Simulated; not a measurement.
The cost of calculations on Ni3Cu

The system is a crystal of composition Ni3Cu. A relaxation of cell and atoms at the r²SCAN level (4 atoms, 14×14×14 k mesh) needed 3.4 min, on 1 thread of a virtual AMD Turin (Zen 5).

Starting cell: 4 atoms, space group Pm-3m, edges of 3.486 Å, angles of 90°, 10.59 Å³ per atom. Relaxations of cell and atoms, computed with an electronic-structure code. Further output: populations. Settings: spin-polarised.

Method  Basis        k mesh    Relaxed volume (Å³/atom)  Gap (eV)  Net moment (μB)  Wall time  Hardware
PBE     PAW, 420 eV  6×6×6     11.13                     none      1.69             32 s       1 thread, Arm Neoverse V1
r²SCAN  PAW, 500 eV  14×14×14  10.69                     none      1.74             3.4 min    1 thread, virtual AMD Turin (Zen 5)

No ratio is drawn from the two times, since the runs differ in hardware and settings.

The r²SCAN run was launched with:
    dft run input.yaml --threads 1 --pin off --max-ram 3072MiB --backend cpu --events-out ev --progress --plain --runs-dir out

Times are wall-clock times, each measured once on a host shared with other jobs, which makes it rough. The program was a development build of December 2026, and later builds may differ in speed. With spin, its times can include a search for a lower state. Some runs may not have reached the lowest state. The results hold for the settings shown, and need not be converged.
